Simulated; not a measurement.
# CFGeLi at 2 levels of theory: results, times and hardware

CFGeLi (SMILES F[C]1=[Ge+][Li-]1) has 4 atoms, and is taken here as neutral and with spin multiplicity 3, which need not be its ground state. A run at the PBE0/def2-TZVPD level (148 basis functions) needed 2.1 min, on 1 thread of an Intel Xeon at 2.5 GHz (Skylake/Cascade Lake). Every run below took under five minutes.

Neighbour distances: Ge–C 1.76 Å, Li–Ge 2.54 Å, C–F 1.33 Å, Li–C 2.11 Å. Single point, computed with an electronic-structure code. Settings: def2-TZVPD (148 functions); unrestricted. PBE0 took 2.1 min on 1 thread of an Intel Xeon at 2.5 GHz (Skylake/Cascade Lake). Result: energy −2221.96037 hartree.

Another geometry was used too. Neighbour distances: Ge–C 1.75 Å, Li–Ge 2.57 Å, C–F 1.37 Å, Li–C 2.00 Å. Single point, computed with an electronic-structure code. Settings: def2-SVP (69 functions); unrestricted; no search from other starts. r²SCAN-D4 took 12 s on 1 thread of an Intel Xeon at 2.5 GHz (Skylake/Cascade Lake). Result: energy −2221.87965 hartree.

The PBE0/def2-TZVPD run was launched with `dft run input.yaml --threads 1 --pin off --max-ram 2610MiB --events-out events.jsonl --progress --plain --runs-dir runs`.

Each time is the wall time of a single run on a shared host, where other jobs can slow it. The times of the program are those of a development build of December 2026. Unless noted, its times include a search for a lower state from other starts. Results belong to these settings; their convergence is not shown here.
